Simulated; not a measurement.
# How long does HSE06 take for SrSiO3?

The system is a crystal of composition SrSiO3. A run at the HSE06 level (5 atoms, 4×4×4 k mesh) finished in 17 s, on one NVIDIA H100 GPU and 2 threads of an AMD EPYC 7R13 (Zen 3).

Cell: 5 atoms, space group Pm-3m, edges of 3.658 Å, angles of 90°, 9.79 Å³ per atom. Single points with forces and stress, computed with an electronic-structure code. Settings: no spin polarisation.
- PBE (plane waves to 420 eV with PAW; 6×6×6 mesh; also fields on a grid): 0.67 s on 4 threads of an Arm Neoverse V2; gap 2.92 eV, pressure 5.9 GPa
- r²SCAN (plane waves to 500 eV with PAW; 6×6×6 mesh): 2.2 s on 2 threads of an Arm Neoverse V1; gap 3.77 eV, pressure 0.0 GPa
- HSE06 (plane waves to 420 eV with PAW; 4×4×4 mesh; also bands on a path): 17 s on one NVIDIA H100 GPU and 2 threads of an AMD EPYC 7R13 (Zen 3); gap 4.73 eV, pressure −1.6 GPa
- PBE0 (plane waves to 420 eV with PAW; 4×4×4 mesh; also bands on a path): 18 s on one NVIDIA H100 GPU and 2 threads of an AMD EPYC 7R13 (Zen 3); gap 5.49 eV, pressure −1.7 GPa

No ratio to PBE is drawn for r²SCAN, HSE06 or PBE0, since the runs differ in hardware and settings.

Starting cell: 5 atoms, space group Pm-3m, edges of 3.692 Å, angles of 90°, 10.06 Å³ per atom. Relaxations of cell and atoms, run with an electronic-structure code. Settings: a 6×6×6 k mesh; no spin polarisation. Each one ran with 2 threads of an AMD EPYC 7R13 (Zen 3).
- PBEsol (plane waves to 420 eV with PAW): 3.6 s; relaxed volume 9.74 Å³/atom, gap 2.97 eV
- r²SCAN (plane waves to 500 eV with PAW): 6.0 s; relaxed volume 9.79 Å³/atom, gap 3.77 eV

No ratio is drawn from the two times, since the runs differ in settings.

The r²SCAN (relaxation) run was launched with `dft run input.yaml --threads 2 --pin off --max-ram 29491MiB --backend cpu --events-out ev --progress --plain --runs-dir out`.

Each time is the wall time of a single run on a host shared with other jobs, which makes it rough. Other jobs may have used the GPU too. The times of the program are those of a development build of December 2026. Gaps are read on the k mesh, which can miss the band edges. Results belong to these settings; their convergence is not shown here.
